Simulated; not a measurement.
# LiBeBSi: results and run times by method

LiBeBSi (SMILES [Li-]1[Be][B]=[Si+]1) has 4 atoms, and is taken here as neutral and with spin multiplicity 3, which need not be its ground state. A run at the r²SCAN-D4/def2-SVP level (50 basis functions) took 5.7 s, on 1 thread of an Intel Xeon at 2.5 GHz (Skylake/Cascade Lake). Every run below took under ten seconds.

Neighbour distances: B–Si 1.81 Å, Li–Si 2.64 Å, Be–B 1.75 Å, Li–Be 2.19 Å. Single points, computed with an electronic-structure code. Settings: unrestricted. Hardware for each run: 1 thread of an Intel Xeon at 2.5 GHz (Skylake/Cascade Lake).

| Method | Basis | Energy (hartree) | Wall time | Notes |
| --- | --- | --- | --- | --- |
| r²SCAN-D4 | def2-SVP (50 functions) | −336.24889 | 5.7 s | no search from other starts |
| HF | STO-3G (24 functions) | −331.54491 | 3.6 s |  |

No ratio is drawn from the two times, since the runs differ in settings. ⟨S²⟩ of the unrestricted determinant reaches 2.51, against 2.00 for a pure spin state.

The r²SCAN-D4/def2-SVP run was launched with `dft run input.yaml --threads 1 --pin off --max-ram 2610MiB --events-out events.jsonl --progress --plain --runs-dir runs`.

Times are wall-clock times, each measured once on a host shared with other jobs, which makes it rough. The times of the program are those of a development build of December 2026. Unless noted, its times include a search for a lower state from other starts. Results belong to these settings; their convergence is not shown here.
